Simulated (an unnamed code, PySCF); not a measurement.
# The cost of calculations on C5H7O

C5H7O (SMILES CC=CCC#[O+]) has 13 atoms, and is taken here with a charge of +1 and with spin multiplicity 1. A run at the CCSD(T)/def2-SVP level (119 basis functions) needed 14 s in the unnamed code, on 2 threads of an Intel Xeon.

Neighbour distances: C–O 1.13 Å, C–C 1.34 to 1.54 Å, C–H 1.08 to 1.09 Å. NMR calculations, computed with PySCF 2.14.0 (with in-house routines). Settings: density fitting. Each one ran with 1 thread of an Arm Neoverse V1.

| Method | Basis | Mean C shielding (ppm) | Mean H shielding (ppm) | HOMO–LUMO gap (eV) | Notes |
| --- | --- | --- | --- | --- | --- |
| PW91 | pcseg-1 (119 functions) | 93.0 | 27.18 | 3.23 | also field gradients and a triplet excitation |
| PBE0 | pcSseg-1 (137 functions) | 87.0 | 27.16 | 5.38 | also field gradients |
| X3LYP | 6-31G (68 functions) | 105.7 | 28.43 | 5.15 | continuum solvent, water |

No ratio to PW91/pcseg-1 is drawn for PBE0/pcSseg-1 or X3LYP/6-31G, since the runs differ in settings.

Another geometry was used too. Neighbour distances: C–O 1.12 Å, C–C 1.34 to 1.52 Å, C–H 1.09 to 1.11 Å. Single points, computed with the unnamed code. Each one ran with 2 threads of an Intel Xeon.

| Method | Basis | Energy (hartree) | Correlation energy (hartree) | Wall time | Notes |
| --- | --- | --- | --- | --- | --- |
| MP2 | def2-TZVPP (284 functions) | −269.11013 | −1.01734 | 9.9 s | 6 frozen orbitals |
| CCSD(T) | def2-SVP (119 functions) | −268.70179 | −0.91859 | 14 s | 6 frozen orbitals |

No ratio is drawn from the two times, since the runs differ in settings.

Neighbour distances: C–O 1.13 Å, C–C 1.34 to 1.54 Å, C–H 1.08 to 1.09 Å. Single point, run with the unnamed code. Settings: def2-SVP (119 functions); no search from other starts. r²SCAN-D4 took 2.6 s on 2 threads of an Intel Xeon. Result: energy −269.28268 hartree.

The CCSD(T)/def2-SVP run was launched with `dft run input.yaml --threads 2 --pin off --max-ram 4350MiB --events-out events.jsonl --progress --plain --runs-dir runs`.

Each time is the wall time of a single run on a shared host, where other jobs can slow it. The unnamed code was a development build of December 2026, and later builds may differ in speed. Unless noted, its times include a search for a lower state from other starts. The results hold for the settings shown, and need not be converged.
